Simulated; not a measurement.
# Ge36Se35: results and run times by method

The system is a supercell of composition Ge36Se35. A run at the HSE06 level (71 atoms, 1×1×1 shifted k mesh) finished in 60 s, on one NVIDIA H100 GPU and 4 threads of an AMD EPYC 7R13 (Zen 3), building on an earlier run. Every run below took under five minutes.

Cell: 71 atoms, edges of 11.219, 11.653 and 13.569 Å, angles of 90°, 24.99 Å³ per atom. Single points with forces, run with an electronic-structure code. Settings: no spin polarisation. Hardware for each run: one NVIDIA H100 GPU and 4 threads of an AMD EPYC 7R13 (Zen 3).

| Method | Basis | k mesh | Gap (eV) | Largest force (eV/Å) | Wall time | Notes |
| --- | --- | --- | --- | --- | --- | --- |
| PBE | PAW (an earlier set), 420 eV | 2×2×2 shifted | 0.92 | 0.094 | 19 s | started from an earlier run; also populations and analysis of states |
| r²SCAN | PAW (an earlier set), 500 eV | 1×1×1 shifted | 1.09 | 0.296 | 4.7 s |  |
| HSE06 | PAW (an earlier set), 420 eV | 1×1×1 shifted | 1.37 | 0.275 | 60 s | started from an earlier run; also populations and analysis of states |

No ratio to PBE is drawn for r²SCAN or HSE06, since the runs differ in settings.

Times are wall-clock times, each measured once on a shared host, where other jobs can slow it. Other jobs may have used the GPU too. The times of the program are those of a development build of December 2026. Gaps lie between the cell's highest filled and lowest empty level on the k mesh. The results hold for the settings shown, and need not be converged.
